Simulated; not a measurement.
What r²SCAN and CCSD(T) cost for C5H4OS2

C5H4OS2 (SMILES O=Cc1ccc(S)s1) has 12 atoms, and is taken here as neutral and with spin multiplicity 1. A run at the CCSD(T)/def2-SVP level (140 basis functions) took 86 s, on 2 threads of an Intel Xeon at 2.5 GHz (Skylake/Cascade Lake). Every run below took under five minutes.

Neighbour distances include: C–S 1.73 to 1.75 Å, C–O 1.22 Å, C–C 1.39 to 1.45 Å, S–H 1.35 Å. Single points, run with an electronic-structure code. Hardware for each run: 2 threads of an Intel Xeon at 2.5 GHz (Skylake/Cascade Lake).

Method   Basis                       Energy (hartree)  Correlation energy (hartree)  Wall time  Notes
MP2      def2-TZVPP (326 functions)  −1063.04979       −1.36409                      48 s       16 frozen orbitals
CCSD(T)  def2-SVP (140 functions)    −1062.28720       −1.18538                      86 s       16 frozen orbitals

No cost ratio is given, since the runs differ in settings.

Another geometry was used too. Neighbour distances include: C–S 1.72 to 1.75 Å, C–O 1.21 Å, C–C 1.37 to 1.44 Å, S–H 1.33 Å. Single point, run with an electronic-structure code. Settings: def2-SVP (140 functions); no search from other starts. r²SCAN-D4 took 6.6 s on 2 threads of an Intel Xeon at 2.5 GHz (Skylake/Cascade Lake). Result: energy −1063.88320 hartree, HOMO–LUMO gap 3.22 eV.

The CCSD(T)/def2-SVP run was launched with:
    dft run input.yaml --threads 2 --pin off --max-ram 5220MiB --events-out events.jsonl --progress --plain --runs-dir runs

Times are wall-clock times, each measured once on a shared host, where other jobs can slow it. The program was a development build of December 2026, and later builds may differ in speed. Unless noted, its times include a search for a lower state from other starts. The results hold for the settings shown, and need not be converged.
